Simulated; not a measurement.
# The cost of calculations on MgPH2

MgPH2 has 4 atoms, and is taken here with a charge of +1 and with spin multiplicity 5, which need not be its ground state. A run at the CCSD(T)/def2-QZVPP level (193 basis functions) needed 15 s, on 4 threads of an Arm Neoverse V2.

Neighbour distances: Mg–P 2.69 Å, P–H 1.42 Å, Mg–H 1.80 Å. Single points, computed with an electronic-structure code. Settings: unrestricted.

| Method | Basis | Energy (hartree) | Correlation energy (hartree) | Wall time | Hardware | Notes |
| --- | --- | --- | --- | --- | --- | --- |
| BLYP | def2-QZVPP (193 functions) | −542.17658 | – | 8.0 s | 1 thread, Arm Neoverse V2 |  |
| PBE | def2-QZVPP (193 functions) | −541.88754 | – | 8.0 s | 1 thread, Arm Neoverse V2 |  |
| B97M-V | def2-QZVPP (193 functions) | −542.03268 | – | 30 s | 1 thread, Arm Neoverse V2 |  |
| r²SCAN | def2-QZVPP (193 functions) | −542.12519 | – | 12 s | 1 thread, Arm Neoverse V2 |  |
| HF | def2-QZVPP (193 functions) | −541.14221 | – | 3.9 s | 1 thread, Arm Neoverse V2 |  |
| B3LYP | def2-QZVPP (193 functions) | −542.21206 | – | 8.5 s | 1 thread, Arm Neoverse V2 |  |
| PBE0 | def2-QZVPP (193 functions) | −541.93865 | – | 6.5 s | 1 thread, Arm Neoverse V2 |  |
| ωB97M-V | def2-QZVPP (193 functions) | −542.11744 | – | 22 s | 1 thread, Arm Neoverse V2 |  |
| B2PLYP | def2-QZVPP (193 functions) | −541.93330 | – | 11 s | 1 thread, Arm Neoverse V2 | 10 frozen orbitals |
| CCSD(T) | def2-TZVPP (102 functions) | −541.26591 | −0.14247 | 3.0 s | 1 × NVIDIA H100 + 2 threads, AMD EPYC 7R13 (Zen 3) | 10 frozen orbitals |
| CCSD(T) | def2-QZVPP (193 functions) | −541.29321 | −0.15099 | 15 s | 4 threads, Arm Neoverse V2 | 10 frozen orbitals |

No ratio to PBE/def2-QZVPP is drawn for the higher levels, because of different hardware or settings or searches for a lower state.

The CCSD(T)/def2-QZVPP run was launched with `dft run in.yaml --threads 4 --pin off --events-out ev --progress --plain --max-ram 9574MiB`.

Times are wall-clock times, each measured once on a shared host, where other jobs can slow it. Other jobs may have used the GPU too. The times of the program are those of a development build of December 2026. Unless noted, its times include a search for a lower state from other starts. The results hold for the settings shown, and need not be converged.
